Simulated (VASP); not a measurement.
Timings for BaMg4Sn3: PBE and PBE0

The system is a crystal of composition BaMg4Sn3. A run at the PBE0 level (8 atoms, 3×3×1 k mesh) needed 14 min in VASP, with 1 MPI rank on an AMD EPYC 9R14 (Zen 4).

Cell: 8 atoms, space group P4/mmm, edges of 4.899, 4.899 and 9.248 Å, angles of 90°, 27.75 Å³ per atom. Single points with forces and stress, computed with VASP 6.6.1. Settings: plane waves to 520 eV with PAW (Ba_sv, Mg, Sn_d); no spin polarisation.

Method  k mesh  Gap (eV)  Pressure (GPa)  Largest force (eV/Å)  Wall time  Hardware
PBE     4×4×2   none      1.3             0.913                 2.7 min    1 MPI rank, AMD EPYC 7R43 (Zen 3)
PBE0    3×3×1   0.75      0.7             0.830                 14 min     1 MPI rank, AMD EPYC 9R14 (Zen 4)

No cost ratio is given, since the runs differ in hardware and settings. The forces show that the atoms are well away from equilibrium. The time of PBE0 includes a first step with PBE, which took 23 s.

Each step of the PBE0 run was launched with:
    mpirun -np 1 vasp_std > vasp.out

Times are wall-clock times, each measured once on a shared host, where other jobs can slow it. Gaps are read on the k mesh, which can miss the band edges. Results belong to these settings; their convergence is not shown here.
